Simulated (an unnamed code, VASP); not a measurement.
# The cost of calculations on Rb3InBr6

The system is a crystal of composition Rb3InBr6. A relaxation of cell and atoms at the r²SCAN+rVV10 level (10 atoms, 4×4×4 k mesh) needed 46 s in the unnamed code, on 4 threads of an Arm Neoverse V1.

Starting cell: 10 atoms, space group Fm-3m, edges of 8.222 Å, angles of 60°, 39.31 Å³ per atom. Relaxation of cell and atoms, run with the unnamed code. Settings: plane waves to 500 eV with PAW; a 4×4×4 k mesh; no spin polarisation. r²SCAN+rVV10 took 46 s on 4 threads of an Arm Neoverse V1. Result: relaxed volume 39.08 Å³/atom, gap 3.27 eV.

The cell is the same as at the start above. Single point with forces and stress, computed with VASP 6.6.1. Settings: plane waves to 500 eV with PAW (Br, In_d, Rb_sv); a 4×4×4 k mesh; no spin polarisation; PBEsol. Result: gap 2.62 eV, pressure 0.0 GPa.

The r²SCAN+rVV10 run was launched with `dft run input.yaml --threads 4 --pin off --max-ram 4608MiB --backend cpu --events-out ev --progress --plain --runs-dir out`.

Each time is the wall time of a single run on a shared host, where other jobs can slow it. The times of the unnamed code are those of a development build of December 2026. Gaps are read on the k mesh, which can miss the band edges. The results hold for the settings shown, and need not be converged.
